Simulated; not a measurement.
# How long does CCSD(T) take for C3H10GeSi?

C3H10GeSi (SMILES CC=C[SiH2][GeH3]) has 15 atoms, and is taken here as neutral and with spin multiplicity 1. A run at the CCSD(T)/def2-SVP level (142 basis functions) needed 24 s, on 4 threads of an Arm Neoverse V1. Every run below took under a minute.

Neighbour distances include: Ge–Si 2.40 Å, Si–C 1.88 Å, C–C 1.34 to 1.50 Å, Ge–H 1.55 Å. Single points, run with an electronic-structure code. Each run used 4 threads of an Arm Neoverse V1.
- MP2 (def2-TZVPP, 323 functions; 17 frozen orbitals): 8.7 s; energy −2484.65152 hartree, correlation energy −0.89128 hartree
- CCSD(T) (def2-SVP, 142 functions; 17 frozen orbitals): 24 s; energy −2484.10634 hartree, correlation energy −0.84119 hartree

No ratio is drawn from the two times, since the runs differ in settings.

Another geometry was used too. Neighbour distances include: Ge–Si 2.34 Å, Si–C 1.88 Å, C–C 1.33 to 1.50 Å, Ge–H 1.50 Å. Single point, computed with an electronic-structure code. Settings: def2-SVP (142 functions); no search from other starts. r²SCAN-D4 took 2.1 s on 4 threads of an Arm Neoverse V1. Result: energy −2486.24960 hartree.

The CCSD(T)/def2-SVP run was launched with `dft run input.yaml --threads 4 --pin off --max-ram 7830MiB --events-out events.jsonl --progress --plain --runs-dir runs`.

Times are wall-clock times, each measured once on a host shared with other jobs, which makes it rough. The times of the program are those of a development build of December 2026. Unless noted, its times include a search for a lower state from other starts. The results hold for the settings shown, and need not be converged.
